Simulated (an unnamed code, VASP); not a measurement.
# NbRu3: results and run times by method

The system is a crystal of composition NbRu3. A run at the HSE06 level (4 atoms, 4×4×4 k mesh) took 24 s in the unnamed code, on 2 threads of an Arm Neoverse V1.

Cell: 4 atoms, space group Pm-3m, edges of 3.885 Å, angles of 90°, 14.66 Å³ per atom. Single points with forces and stress, computed with the unnamed code. Settings: no spin polarisation.

| Method | Basis | k mesh | Gap (eV) | Pressure (GPa) | Wall time | Hardware | Notes |
| --- | --- | --- | --- | --- | --- | --- | --- |
| LDA | all-electron LAPW | 7×7×7 | none | −12.6 | 21 s | 2 threads, Arm Neoverse V2 | also bands on a path |
| PBEsol | all-electron LAPW | 7×7×7 | none | −7.3 | 21 s | 2 threads, Arm Neoverse V2 | also bands on a path |
| r²SCAN | PAW, 500 eV | 7×7×7 | none | −3.0 | 3.4 s | 2 threads, Arm Neoverse V1 |  |
| HSE06 | PAW, 420 eV | 4×4×4 | none | −7.6 | 24 s | 2 threads, Arm Neoverse V1 | also DOS and fields on a grid |
| PBE0 | PAW, 420 eV | 4×4×4 | none | −7.7 | 26 s | 2 threads, Arm Neoverse V1 | also DOS |

No ratio to LDA is drawn for r²SCAN, HSE06 or PBE0, since the runs differ in hardware and settings.

Starting cell: 4 atoms, space group Pm-3m, edges of 3.880 Å, angles of 90°, 14.60 Å³ per atom. Relaxations of cell and atoms, run with VASP 6.6.1. Settings: plane waves to 600 eV with PAW (Nb_sv, Ru_pv); no spin polarisation.

| Method | k mesh | Relaxed volume (Å³/atom) | Gap (eV) | Hardware |
| --- | --- | --- | --- | --- |
| PBE | 12×12×12 | 14.75 | none | 1 MPI rank, AMD EPYC 9R45 (Zen 5) |
| r²SCAN | 10×10×10 | 14.55 | none | 1 MPI rank, AMD EPYC (Zen 5) |

The HSE06 run was launched with `dft run input.yaml --threads 2 --pin off --max-ram 5632MiB --backend cpu --events-out ev --progress --plain --runs-dir out`.

Each time is the wall time of a single run on a shared host, where other jobs can slow it. The times of the unnamed code are those of a development build of December 2026. Results belong to these settings; their convergence is not shown here.
